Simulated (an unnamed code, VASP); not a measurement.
# The cost of calculations on Cu2SiTe3

The system is a crystal of composition Cu2SiTe3. A relaxation of cell and atoms at the r²SCAN+rVV10 level (6 atoms, 6×6×2 k mesh) took 1.8 min in the unnamed code, on 2 threads of an Arm Neoverse V2.

Starting cell: 6 atoms, space group P3m1, edges of 4.230, 4.230 and 9.956 Å, angles of 90°, 90° and 120°, 25.71 Å³ per atom. Relaxation of cell and atoms, run with the unnamed code. Settings: plane waves to 500 eV with PAW; a 6×6×2 k mesh; no spin polarisation. r²SCAN+rVV10 took 1.8 min on 2 threads of an Arm Neoverse V2. Result: relaxed volume 26.01 Å³/atom, no gap.

The cell is the same as at the start above. Single point with forces and stress, computed with VASP 6.6.1. Settings: plane waves to 600 eV with PAW (Cu, Si, Te); a 6×6×2 k mesh; no spin polarisation; PBEsol, with 1 MPI rank on an Intel Xeon. Result: no gap, pressure 0.2 GPa, largest force 0.015 eV/Å.

The r²SCAN+rVV10 run was launched with `dft run input.yaml --threads 2 --pin off --max-ram 2211MiB --backend cpu --events-out ev --progress --plain --runs-dir out`.

Each time is the wall time of a single run on a host shared with other jobs, which makes it rough. The unnamed code was a development build of December 2026, and later builds may differ in speed. Results belong to these settings; their convergence is not shown here.
